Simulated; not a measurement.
The cost of calculations on C2H5AlFGa

C2H5AlFGa has 10 atoms, and is taken here as neutral and with spin multiplicity 1. A run at the r²SCAN-D4/def2-SVP level (117 basis functions) needed 1.8 s, on 2 threads of an Arm Neoverse V2.

Neighbour distances include: Ga–Al 2.74 Å, Ga–F 1.80 Å, Al–C 1.98 Å, C–C 1.34 Å. Single points, computed with an electronic-structure code. Each one ran with 2 threads of an Arm Neoverse V2.

Method     Basis                     Energy (hartree)  Wall time  Notes
r²SCAN-D4  def2-SVP (117 functions)  −2345.75669       1.8 s      no search from other starts
HF         STO-3G (47 functions)     −2315.54687       0.40 s

No cost ratio is given, since the runs differ in settings.

The r²SCAN-D4/def2-SVP run was launched with:
    dft run input.yaml --threads 2 --pin off --max-ram 4350MiB --events-out events.jsonl --progress --plain --runs-dir runs

Each time is the wall time of a single run on a shared host, where other jobs can slow it. The program was a development build of December 2026, and later builds may differ in speed. Unless noted, its times include a search for a lower state from other starts. The results hold for the settings shown, and need not be converged.
